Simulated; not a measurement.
# GaSi2H4O at 2 levels of theory: results, times and hardware

GaSi2H4O (SMILES [SiH][O]1[SiH3]->[Ga]<-1) has 8 atoms, and is taken here as neutral and with spin multiplicity 2. A run at the r²SCAN-D4/def2-SVP level (102 basis functions) finished in 5.1 s, on 2 threads of an Arm Neoverse V2. Every run below took under ten seconds.

Neighbour distances: Ga–Si 2.66 Å, Ga–O 1.98 Å, Si–O 1.64 to 1.83 Å, Si–H 1.50 to 1.55 Å. Single points, computed with an electronic-structure code. Settings: unrestricted. Each one ran with 2 threads of an Arm Neoverse V2.
- r²SCAN-D4 (def2-SVP, 102 functions; no search from other starts): 5.1 s; energy −2580.80160 hartree
- HF (STO-3G, 45 functions): 5.4 s; energy −2548.24577 hartree

No ratio is drawn from the two times, since the runs differ in settings. ⟨S²⟩ of the unrestricted determinant reaches 1.78, against 0.75 for a pure spin state.

The r²SCAN-D4/def2-SVP run was launched with `dft run input.yaml --threads 2 --pin off --max-ram 4350MiB --events-out events.jsonl --progress --plain --runs-dir runs`.

Times are wall-clock times, each measured once on a shared host, where other jobs can slow it. The times of the program are those of a development build of December 2026. Unless noted, its times include a search for a lower state from other starts. Results belong to these settings; their convergence is not shown here.
